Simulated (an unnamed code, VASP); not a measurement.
# How long does HSE06 take for Ge2Sb2Te5?

The system is a crystal of composition Ge2Sb2Te5. A run at the HSE06 level (9 atoms, 6×6×2 k mesh) needed 30 s in the unnamed code, on 8 threads of an Intel Xeon 6975P-C (Granite Rapids).

Cell: 9 atoms, space group P-3m1, edges of 4.294, 4.294 and 17.101 Å, angles of 90°, 90° and 120°, 30.34 Å³ per atom. Single points, computed with the unnamed code. Settings: no spin polarisation.

| Method | Basis | k mesh | Gap (eV) | Pressure (GPa) | Largest force (eV/Å) | Wall time | Hardware | Notes |
| --- | --- | --- | --- | --- | --- | --- | --- | --- |
| PBE | PAW, 420 eV | 6×6×2 | 0.28 | 0.3 | 0.075 | 11 s | 2 threads, Intel Xeon at 2.7 GHz | also forces and stress |
| r²SCAN | PAW (an earlier set), 600 eV | 6×6×1 | 0.21 | −0.5 | 0.264 | 2.7 s | 8 threads, Intel Xeon 6975P-C (Granite Rapids) | also forces and stress |
| HSE06 | PAW (an earlier set), 420 eV | 6×6×2 | 0.47 | – | – | 30 s | 8 threads, Intel Xeon 6975P-C (Granite Rapids) |  |
| PBE0 | PAW, 420 eV | 6×6×2 | 0.96 | −1.2 | 0.459 | 1.7 min | 1 × NVIDIA H100 + 2 threads, AMD EPYC 7R13 (Zen 3) | also forces and stress |

No ratio to PBE is drawn for r²SCAN, HSE06 or PBE0, since the runs differ in hardware and settings. From PBE to PBE0 the gap goes from 0.28 to 0.96 eV.

The starting cell is the same as above. Relaxations of cell and atoms, run with the unnamed code. Settings: no spin polarisation.

| Method | Basis | k mesh | Relaxed volume (Å³/atom) | Gap (eV) | Wall time | Hardware | Notes |
| --- | --- | --- | --- | --- | --- | --- | --- |
| PBEsol | PAW, 420 eV | 7×7×2 | 29.00 | 0.16 | 32 s | 4 threads, Arm Neoverse V2 |  |
| r²SCAN | PAW (an earlier set), 500 eV | 9×9×2 | 30.87 | 0.56 | 4.4 min | 4 threads, Intel Xeon Platinum 8259CL (Cascade Lake) | also fields on a grid |

No ratio is drawn from the two times, since the runs differ in hardware and settings.

Another cell: 9 atoms, space group P-3m1, edges of 4.224, 4.224 and 16.878 Å, angles of 90°, 90° and 120°, 28.97 Å³ per atom. Single points with forces and stress, computed with VASP 6.6.1. Settings: no spin polarisation.

| Method | Basis | k mesh | Gap (eV) | Pressure (GPa) | Largest force (eV/Å) | Hardware | Notes |
| --- | --- | --- | --- | --- | --- | --- | --- |
| PBEsol | PAW (Ge_d, Sb, Te), 500 eV | 6×6×1 | 0.14 | −0.2 | 0.064 | 1 MPI rank, Intel Xeon Platinum 8259CL (Cascade Lake) | also fields on a grid |
| r²SCAN | PAW (Ge_d, Sb, Te), 550 eV | 9×9×2 | 0.06 | 2.0 | 0.113 | 1 MPI rank, AMD EPYC (Zen 5) |  |
| HSE06 | PAW (Ge_d, Sb, Te), 410 eV | 6×6×1 | 0.31 | 0.5 | 0.315 | 1 MPI rank, Intel Xeon | PRECFOCK = Fast; also fields on a grid |

The HSE06 (unnamed code) run was launched with `dft run input.yaml --threads 8 --pin off --max-ram 18432MiB --backend cpu --events-out ev --progress --plain --runs-dir out`.

Times are wall-clock times, each measured once on a host shared with other jobs, which makes it rough. Other jobs may have used the GPU too. The unnamed code was a development build of December 2026, and later builds may differ in speed. Gaps are read on the k mesh, which can miss the band edges. Results belong to these settings; their convergence is not shown here.
